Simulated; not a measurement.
# How long does r²SCAN take for Cd3Ga?

The system is a crystal of composition Cd3Ga. A relaxation of cell and atoms at the r²SCAN level (4 atoms, 10×10×10 k mesh) took 38 s, on 1 thread of an Intel Xeon 6975P-C (Granite Rapids). Every run below took under five minutes.

Starting cell: 4 atoms, space group Pm-3m, edges of 4.366 Å, angles of 90°, 20.81 Å³ per atom. Relaxations of cell and atoms, computed with an electronic-structure code. Settings: a 10×10×10 k mesh; no spin polarisation.

| Method | Basis | Relaxed volume (Å³/atom) | Gap (eV) | Wall time | Hardware |
| --- | --- | --- | --- | --- | --- |
| PBE | PAW, 420 eV | 22.17 | none | 74 s | 1 thread, Arm Neoverse V1 |
| r²SCAN | PAW, 500 eV | 20.94 | none | 38 s | 1 thread, Intel Xeon 6975P-C (Granite Rapids) |

No cost ratio is given, since the runs differ in hardware and settings.

The r²SCAN run was launched with `dft run input.yaml --threads 1 --pin off --max-ram 2560MiB --backend cpu --events-out ev --progress --plain --runs-dir out`.

Times are wall-clock times, each measured once on a shared host, where other jobs can slow it. The times of the program are those of a development build of December 2026. The results hold for the settings shown, and need not be converged.
